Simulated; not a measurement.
# CuPH4O at 3 levels of theory: results, times and hardware

CuPH4O has 7 atoms, and is taken here with a charge of −1 and with spin multiplicity 2. A run at the PBE0-D4/def2-TZVPD level (167 basis functions) took 5.5 s, on 4 threads of an Intel Xeon at 2.6 GHz, building on an earlier run. Every run below took under a minute.

Neighbour distances: Cu–P 2.15 Å, Cu–O 1.80 Å, P–H 1.41 Å, O–H 0.96 Å. Single points, run with an electronic-structure code. Settings: def2-TZVPD (167 functions); unrestricted; no search from other starts; started from an earlier run. Each run used 4 threads of an Intel Xeon at 2.6 GHz.

| Method | Energy (hartree) | Wall time |
| --- | --- | --- |
| PBE-D4 | −2059.09049 | 3.3 s |
| r²SCAN-D4 | −2059.48857 | 11 s |
| PBE0-D4 | −2059.10183 | 5.5 s |

No ratio to PBE-D4 is drawn for r²SCAN-D4 or PBE0-D4, because of a start from an earlier run. The highest filled level lies above zero in at least one run, where the extra charge is then held only by the finite basis.

The PBE0-D4 run was launched with `dft run in.yaml --threads 4 --pin off --events-out ev --progress --plain --max-ram 3916MiB`.

Times are wall-clock times, each measured once on a shared host, where other jobs can slow it. The program was a development build of December 2026, and later builds may differ in speed. Results belong to these settings; their convergence is not shown here.
